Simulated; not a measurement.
# The cost of calculations on Mg2SnN2

The system is a crystal of composition Mg2SnN2. A run at the r²SCAN level (5 atoms, 12×12×12 k mesh) finished in 49 s, on 1 thread of an Intel Xeon at 2.7 GHz. Every run below took under a minute.

Starting cell: 5 atoms, space group Immm, edges of 5.531 Å, angles of 145.3°, 135.1° and 57.9°, 13.47 Å³ per atom. Relaxation of cell and atoms, run with an electronic-structure code. Settings: plane waves to 420 eV with PAW; a 6×6×6 k mesh; no spin polarisation. PBE took 35 s on 1 thread of an Intel Xeon at 2.7 GHz. Result: relaxed volume 13.82 Å³/atom, no gap.

Another cell: 5 atoms, space group Immm, edges of 5.685 Å, angles of 146.1°, 137.1° and 55.7°, 13.84 Å³ per atom. Single point with forces and stress, run with an electronic-structure code. Settings: plane waves to 500 eV with PAW; a 12×12×12 k mesh; no spin polarisation. r²SCAN took 49 s on 1 thread of an Intel Xeon at 2.7 GHz. Result: no gap, pressure −3.8 GPa, largest force 0.157 eV/Å.

The r²SCAN run was launched with `dft run input.yaml --threads 1 --pin off --max-ram 2560MiB --backend cpu --events-out ev --progress --plain --runs-dir out`.

Times are wall-clock times, each measured once on a host shared with other jobs, which makes it rough. The program was a development build of December 2026, and later builds may differ in speed. The results hold for the settings shown, and need not be converged.
